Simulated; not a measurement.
# Al4N4H14 at 3 levels of theory: results, times and hardware

Al4N4H14 has 22 atoms, and is taken here with a charge of +1 and with spin multiplicity 2. A run at the PBE0-D4/def2-TZVP level (356 basis functions) needed 33 s, on 4 threads of an Arm Neoverse V1. Every run below took under a minute.

Neighbour distances: Al–N 1.92 to 2.00 Å, Al–H 1.59 to 1.61 Å, N–H 1.02 to 1.03 Å. Single points, computed with an electronic-structure code. Settings: def2-TZVP (356 functions); unrestricted; no search from other starts. Each one ran with 4 threads of an Arm Neoverse V1.
- LDA (started from an earlier run): 8.5 s; energy −1191.18201 hartree
- PBE-D4 (started from an earlier run): 17 s; energy −1196.44963 hartree
- PBE0-D4: 33 s; energy −1196.55035 hartree

No ratio to PBE-D4 is drawn for PBE0-D4, since the runs differ in settings.

The PBE0-D4 run was launched with `dft run in.yaml --threads 4 --pin off --events-out ev --progress --plain --max-ram 4787MiB`.

Times are wall-clock times, each measured once on a shared host, where other jobs can slow it. The program was a development build of December 2026, and later builds may differ in speed. The results hold for the settings shown, and need not be converged.
